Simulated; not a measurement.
How long does CCSD(T) take for C3H6O2?

C3H6O2 (SMILES C1COCO1) has 11 atoms, and is taken here as neutral and with spin multiplicity 3, which need not be its ground state. A run at the CCSD(T)/def2-SVP level (100 basis functions) needed 5.3 min, on 1 thread of an Arm Neoverse V1. Every run below took under ten minutes.

Neighbour distances: C–O 1.39 to 1.42 Å, C–C 1.53 Å, C–H 1.09 to 1.10 Å. Single points, computed with an electronic-structure code. Settings: def2-SVP (100 functions); unrestricted. Each one ran with 1 thread of an Arm Neoverse V1.

Method    Energy (hartree)  Correlation energy (hartree)  Wall time  Notes
PBE       −267.56793        –                             34 s
SVWN5     −265.72959        –                             16 s
r²SCAN    −267.71753        –                             61 s
HF        −266.27524        –                             28 s
B3LYP     −267.86215        –                             43 s
HSE06     −267.54704        –                             54 s
PBE0      −267.55918        –                             46 s
PBE-QIDH  −267.42179        –                             45 s       5 frozen orbitals
MP2       −267.03148        −0.75624                      23 s       5 frozen orbitals
RPA@PBE   −267.47934        −1.29239                      62 s       5 frozen orbitals
CCSD(T)   −267.11667        −0.84143                      5.3 min    5 frozen orbitals

No ratio to PBE is drawn for the higher levels, because of different settings or searches for a lower state. MP2 gives 90 % of the correlation energy of CCSD(T).

The CCSD(T) run was launched with:
    dft run run.yaml --threads 1 --pin off --max-ram 3480MiB --events-out events.jsonl --progress --plain --runs-dir runs

Times are wall-clock times, each measured once on a host shared with other jobs, which makes it rough. The times of the program are those of a development build of December 2026. Unless noted, its times include a search for a lower state from other starts. The results hold for the settings shown, and need not be converged.
